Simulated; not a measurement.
# How long does CCSD(T) take for C2H8O2SSi2?

C2H8O2SSi2 (SMILES C=C[SiH](O)S[SiH2]O) has 15 atoms, and is taken here as neutral and with spin multiplicity 1. A run at the CCSD(T)/def2-TZVPP level (362 basis functions) needed 15 s, on one NVIDIA H100 GPU and 2 threads of an AMD EPYC 7R13 (Zen 3).

Neighbour distances include: Si–S 2.12 to 2.16 Å, Si–O 1.64 to 1.66 Å, Si–C 1.85 Å, C–C 1.33 Å. Single points, computed with an electronic-structure code. Each one ran with one NVIDIA H100 GPU and 2 threads of an AMD EPYC 7R13 (Zen 3).

| Method | Basis | Energy (hartree) | Correlation energy (hartree) | HOMO–LUMO gap (eV) | Dipole (D) | Wall time | Notes |
| --- | --- | --- | --- | --- | --- | --- | --- |
| PBE-D4 | def2-TZVPP (362 functions) | −1208.19680 | – | 4.73 | 0.96 | 8.0 s | also forces |
| r²SCAN-D4 | def2-TZVPP (362 functions) | −1208.73202 | – | 5.23 | 0.97 | 7.5 s | also forces |
| B3LYP-D4 | def2-TZVPP (362 functions) | −1209.01512 | – | 6.48 | 0.98 | 17 s | also forces |
| PBE0-D4 | def2-TZVPP (362 functions) | −1208.29731 | – | 6.94 | – | 7.0 s |  |
| ωB97X-V | def2-TZVPP (362 functions) | −1208.70198 | – | 11.51 | – | 13 s |  |
| B2PLYP | def2-TZVPP (362 functions) | −1208.39128 | – | – | – | 11 s | 19 frozen orbitals |
| MP2 | def2-QZVPP (678 functions) | −1207.16007 | −1.31788 | – | – | 8.5 s | 19 frozen orbitals |
| CCSD(T) | def2-TZVPP (362 functions) | −1207.13591 | −1.33399 | – | – | 15 s | 19 frozen orbitals |

No ratio to PBE-D4/def2-TZVPP is drawn for the higher levels, because of different settings or a GPU on a shared host.

The CCSD(T)/def2-TZVPP run was launched with `dft run in.yaml --threads 2 --pin off --events-out ev --progress --plain --max-ram 32768MiB --backend cuda --devices 0, --max-vram 18GiB`.

Times are wall-clock times, each measured once on a host shared with other jobs, which makes it rough. Other jobs may have used the GPU too. The program was a development build of December 2026, and later builds may differ in speed. Unless noted, its times include a search for a lower state from other starts. The results hold for the settings shown, and need not be converged.
